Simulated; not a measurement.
# What PBE and r²SCAN cost for NaHg2

The system is a crystal of composition NaHg2. A run at the r²SCAN level (3 atoms, 18×18×6 k mesh) needed 2.0 min, on 1 thread of an Arm Neoverse V2.

Cell: 3 atoms, space group P-3m1, edges of 3.548, 3.548 and 7.478 Å, angles of 90°, 90° and 120°, 27.17 Å³ per atom. Single points with forces and stress, run with an electronic-structure code. Settings: no spin polarisation. Each run used 1 thread of an Arm Neoverse V2.
- PBE (plane waves to 420 eV with PAW; 6×6×4 mesh): 2.3 s; no gap, pressure 0.2 GPa, largest force 0.017 eV/Å
- r²SCAN (plane waves to 500 eV with PAW; 18×18×6 mesh; also bands on a path, DOS, Bader charges, populations and fields on a grid): 2.0 min; no gap, pressure −1.2 GPa, largest force 0.044 eV/Å

No ratio is drawn from the two times, since the runs differ in settings.

The r²SCAN run was launched with `dft run input.yaml --threads 1 --pin off --max-ram 3072MiB --backend cpu --events-out ev --progress --plain --runs-dir out`.

Times are wall-clock times, each measured once on a host shared with other jobs, which makes it rough. The times of the program are those of a development build of December 2026. Results belong to these settings; their convergence is not shown here.
